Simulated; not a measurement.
# How long does PBE0-DH take for C2H4InN?

C2H4InN has 8 atoms, and is taken here with a charge of +1 and with spin multiplicity 2. A run at the PBE0-DH/def2-TZVPP level (199 basis functions) needed 29 s, on 2 threads of an Arm Neoverse V1. Every run below took under a minute.

Neighbour distances include: In–C 2.14 Å, C–N 1.26 to 1.50 Å, C–C 1.47 Å, In–H 1.71 Å. Single point, run with an electronic-structure code. Settings: def2-TZVPP (199 functions); unrestricted; core potential. PBE0-DH (7 frozen orbitals) took 29 s on 2 threads of an Arm Neoverse V1. Result: energy −322.87541 hartree.

Another geometry was used too. Neighbour distances: In–C 2.68 Å, C–N 1.57 Å, C–C 1.84 Å, In–H 2.14 Å. No bond of normal length joins C2H2InN, H and H, which come within 1.36 Å. The geometry need not be a minimum. Single point with forces, run with an electronic-structure code. Settings: x2c-TZVPPall (209 functions); restricted open-shell; no search from other starts. CAM-B3LYP-D3(BJ) took 11 s on 2 threads of an Arm Neoverse V1. Result: energy −6013.95194 hartree.

The PBE0-DH/def2-TZVPP run was launched with `dft run in.yaml --threads 2 --pin off --events-out ev --progress --plain --max-ram 4352MiB`.

Times are wall-clock times, each measured once on a shared host, where other jobs can slow it. The program was a development build of December 2026, and later builds may differ in speed. Unless noted, its times include a search for a lower state from other starts. Results belong to these settings; their convergence is not shown here.
